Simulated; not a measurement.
How long does HSE06 take for Ba7Hf8BiO24?

The system is a supercell of composition Ba7Hf8BiO24 with a charge of +1 per cell. A run at the HSE06 level (40 atoms, 1×1×1 shifted k mesh) needed 2.6 min, on 7 threads of an Arm Neoverse V2. Every run below took under five minutes.

Starting cell: 40 atoms, edges of 8.315 Å, angles of 90°, 14.37 Å³ per atom. Relaxation of the atoms, run with an electronic-structure code. Further output: populations. Settings: plane waves to 420 eV with PAW; a 1×1×1 shifted k mesh; no spin polarisation; symmetry off. PBEsol took 55 s on 7 threads of an Arm Neoverse V2. Result: gap 4.04 eV.

Cell: 40 atoms, edges of 8.315 Å, angles of 90°, 14.37 Å³ per atom. Its atoms' positions may differ from those above. Single point with forces, populations and analysis of states, computed with an electronic-structure code. Settings: plane waves to 420 eV with PAW; a 1×1×1 shifted k mesh; no spin polarisation; symmetry off. HSE06 took 2.6 min on 7 threads of an Arm Neoverse V2. Result: gap 5.58 eV, largest force 0.378 eV/Å.

The HSE06 run was launched with:
    dft run in.yaml --threads 7 --pin off --max-ram 13300MiB --runs-dir r --events-out ev --progress --plain

Times are wall-clock times, each measured once on a shared host, where other jobs can slow it. The times of the program are those of a development build of December 2026. Gaps lie between the cell's highest filled and lowest empty level on the k mesh. The 1×1×1 mesh is coarse, and a denser one would cost more. Results belong to these settings; their convergence is not shown here.
